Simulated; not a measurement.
CoSi2: results and run times by method

CoSi2 has 3 atoms, and is taken here as neutral and with spin multiplicity 2. A run at the PBE0-D4/def2-TZVPD level (134 basis functions) finished in 12 s, on 4 threads of an Intel Xeon Platinum 8375C (Ice Lake), building on an earlier run. Every run below took under a minute.

Neighbour distances: Co–Si 2.13 Å, Si–Si 2.38 Å. Single points, run with an electronic-structure code. Settings: def2-TZVPD (134 functions); unrestricted; no search from other starts; started from an earlier run. Hardware for each run: 4 threads of an Intel Xeon Platinum 8375C (Ice Lake).

Method     Energy (hartree)  Wall time
PBE-D4     −1961.21421       4.7 s
r²SCAN-D4  −1961.64525       8.5 s
PBE0-D4    −1961.21943       12 s

No ratio to PBE-D4 is drawn for r²SCAN-D4 or PBE0-D4, because of a start from an earlier run. ⟨S²⟩ of the unrestricted determinant reaches 1.66, against 0.75 for a pure spin state.

The PBE0-D4 run was launched with:
    dft run in.yaml --threads 4 --pin off --events-out ev --progress --plain --max-ram 3916MiB

Times are wall-clock times, each measured once on a shared host, where other jobs can slow it. The program was a development build of December 2026, and later builds may differ in speed. Results belong to these settings; their convergence is not shown here.
